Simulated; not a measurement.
# How long does CCSD(T) take for C2H5B3?

C2H5B3 has 10 atoms, and is taken here as neutral and with spin multiplicity 1. A run at the CCSD(T)/def2-TZVPP level (225 basis functions) took 55 s, on 4 threads of an AMD EPYC 9R45 (Zen 5), building on an earlier run. Every run below took under a minute.

Neighbour distances include: C–C 1.59 Å, B–C 1.54 to 1.70 Å, B–B 1.62 to 1.69 Å, C–H 1.09 Å. Single points, computed with an electronic-structure code. Settings: no search from other starts. Hardware for each run: 4 threads of an AMD EPYC 9R45 (Zen 5).

| Method | Basis | Energy (hartree) | Correlation energy (hartree) | HOMO–LUMO gap (eV) | Wall time | Notes |
| --- | --- | --- | --- | --- | --- | --- |
| BLYP-D4 | def2-TZVP (185 functions) | −153.65111 | – | 4.71 | 0.60 s | started from an earlier run |
| revPBE-D4 | def2-TZVP (185 functions) | −153.71587 | – | 4.76 | 0.60 s | started from an earlier run |
| B97M-V | def2-TZVP (185 functions) | −153.77826 | – | 5.16 | 1.7 s | started from an earlier run |
| r²SCAN-D4 | def2-TZVP (185 functions) | −153.63414 | – | 5.14 | 0.90 s | started from an earlier run |
| HF | 6-31G (55 functions) | −152.47590 | – | 12.87 | 0.15 s |  |
| B3LYP-D4 | def2-TZVP (185 functions) | −153.74482 | – | 6.30 | 0.65 s | started from an earlier run |
| PBE0-D4 | def2-TZVP (185 functions) | −153.53515 | – | 6.73 | 0.70 s | started from an earlier run |
| r²SCAN0-D4 | def2-TZVP (185 functions) | −153.62343 | – | 6.97 | 0.95 s | started from an earlier run |
| PBE-QIDH | def2-TZVP (185 functions) | −153.49341 | – | – | 1.1 s | 5 frozen orbitals; started from an earlier run |
| MP2 | def2-TZVP (185 functions) | −153.26112 | −0.64321 | – | 0.65 s | 5 frozen orbitals; started from an earlier run |
| RPA@PBE | def2-TZVP (185 functions) | −153.63491 | −1.05324 | – | 1.2 s | 5 frozen orbitals; started from an earlier run |
| CCSD(T) | def2-TZVPP (225 functions) | −153.33274 | −0.71366 | – | 55 s | 5 frozen orbitals; started from an earlier run |

No ratio to BLYP-D4/def2-TZVP is drawn for the higher levels, because of different settings or a start from an earlier run.

Neighbour distances at the start include: C–C 1.58 Å, B–C 1.56 to 1.72 Å, B–B 1.63 Å, C–H 1.07 Å. Geometry optimisations, run with an electronic-structure code. Settings: def2-SVP (95 functions); no search from other starts.

| Method | Energy (hartree) | HOMO–LUMO gap (eV) | Dipole (D) | Wall time | Hardware |
| --- | --- | --- | --- | --- | --- |
| r²SCAN-D4 | −153.47229 | 5.18 | 1.65 | 20 s | 2 threads, Arm Neoverse V1 |
| PBE0-D4 | −153.37943 | 6.86 | 1.69 | 4.9 s | 4 threads, AMD EPYC 9R45 (Zen 5) |

No cost ratio is given, since the runs differ in hardware.

The CCSD(T)/def2-TZVPP run was launched with `dft run in.yaml --threads 4 --pin off --events-out ev --progress --plain --max-ram 3916MiB`.

Each time is the wall time of a single run on a shared host, where other jobs can slow it. The times of the program are those of a development build of December 2026. The results hold for the settings shown, and need not be converged.
